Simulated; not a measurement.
B63SnN64 at 3 levels of theory: results, times and hardware

The system is a supercell of composition B63SnN64. A run at the HSE06 level (128 atoms, 1×1×1 shifted k mesh) took 64 s, on one NVIDIA H100 GPU and 4 threads of an AMD EPYC 7R13 (Zen 3), building on an earlier run. Every run below took under five minutes.

Cell: 128 atoms, edges of 9.953, 9.953 and 12.991 Å, angles of 90°, 90° and 120°, 8.71 Å³ per atom. Single points with forces, computed with an electronic-structure code. Settings: spin-polarised; total moment held. Hardware for each run: one NVIDIA H100 GPU and 4 threads of an AMD EPYC 7R13 (Zen 3).

Method  Basis                         k mesh         Gap (eV)  Largest force (eV/Å)  Net moment (μB)  Wall time  Notes
PBE     PAW (an earlier set), 420 eV  2×2×2 shifted  0.62      0.070                 1.00             28 s       started from an earlier run; also populations, field gradients and analysis of states
r²SCAN  PAW (an earlier set), 500 eV  1×1×1 shifted  1.12      0.580                 1.00             8.7 s
HSE06   PAW (an earlier set), 420 eV  1×1×1 shifted  1.72      0.849                 1.00             64 s       started from an earlier run; also populations, field gradients and analysis of states

No ratio to PBE is drawn for r²SCAN or HSE06, since the runs differ in settings.

Times are wall-clock times, each measured once on a shared host, where other jobs can slow it. Other jobs may have used the GPU too. The program was a development build of December 2026, and later builds may differ in speed. With spin, its times can include a search for a lower state. Gaps lie between the cell's highest filled and lowest empty level on the k mesh. The 1×1×1 mesh is coarse, and a denser one would cost more. Results belong to these settings; their convergence is not shown here.
